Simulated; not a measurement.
# What HF and r²SCAN cost for C6H4N2O

C6H4N2O (SMILES N#CC1=CN=CC1C=O) has 13 atoms, and is taken here as neutral and with spin multiplicity 1. A run at the r²SCAN-D4/def2-SVP level (146 basis functions) took 8.1 s, on 2 threads of an Intel Xeon at 2.5 GHz (Skylake/Cascade Lake). Every run below took under ten seconds.

Neighbour distances: C–O 1.19 Å, C–N 1.15 to 1.38 Å, C–C 1.36 to 1.52 Å, C–H 1.07 to 1.11 Å. Single points, computed with an electronic-structure code. Hardware for each run: 2 threads of an Intel Xeon at 2.5 GHz (Skylake/Cascade Lake).

| Method | Basis | Energy (hartree) | HOMO–LUMO gap (eV) | Wall time | Notes |
| --- | --- | --- | --- | --- | --- |
| r²SCAN-D4 | def2-SVP (146 functions) | −415.15709 | 3.50 | 8.1 s | no search from other starts |
| HF | STO-3G (49 functions) | −407.97263 | – | 1.6 s |  |

No cost ratio is given, since the runs differ in settings.

The r²SCAN-D4/def2-SVP run was launched with `dft run input.yaml --threads 2 --pin off --max-ram 5220MiB --events-out events.jsonl --progress --plain --runs-dir runs`.

Each time is the wall time of a single run on a shared host, where other jobs can slow it. The program was a development build of December 2026, and later builds may differ in speed. Unless noted, its times include a search for a lower state from other starts. The results hold for the settings shown, and need not be converged.
